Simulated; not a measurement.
# NaHg at 2 levels of theory: results, times and hardware

The system is a crystal of composition NaHg. A run at the r²SCAN level (2 atoms, 5×5×5 k mesh) finished in 4.5 s, on 2 threads of an Arm Neoverse V2.

Cell: 2 atoms, space group P4/mmm, edges of 3.943, 3.943 and 3.613 Å, angles of 90°, 28.08 Å³ per atom. Single points with forces and stress, run with an electronic-structure code. Settings: no spin polarisation.
- PBE (plane waves to 420 eV with PAW; 4×4×6 mesh): 1.4 s on 1 thread of an Arm Neoverse V2; no gap, pressure 4.1 GPa
- r²SCAN (plane waves to 500 eV with PAW; 5×5×5 mesh; also bands on a path): 4.5 s on 2 threads of an Arm Neoverse V2; no gap, pressure 3.5 GPa

No ratio is drawn from the two times, since the runs differ in hardware and settings.

The r²SCAN run was launched with `dft run input.yaml --threads 2 --pin off --max-ram 5632MiB --backend cpu --events-out ev --progress --plain --runs-dir out`.

Each time is the wall time of a single run on a shared host, where other jobs can slow it. The times of the program are those of a development build of December 2026. Results belong to these settings; their convergence is not shown here.
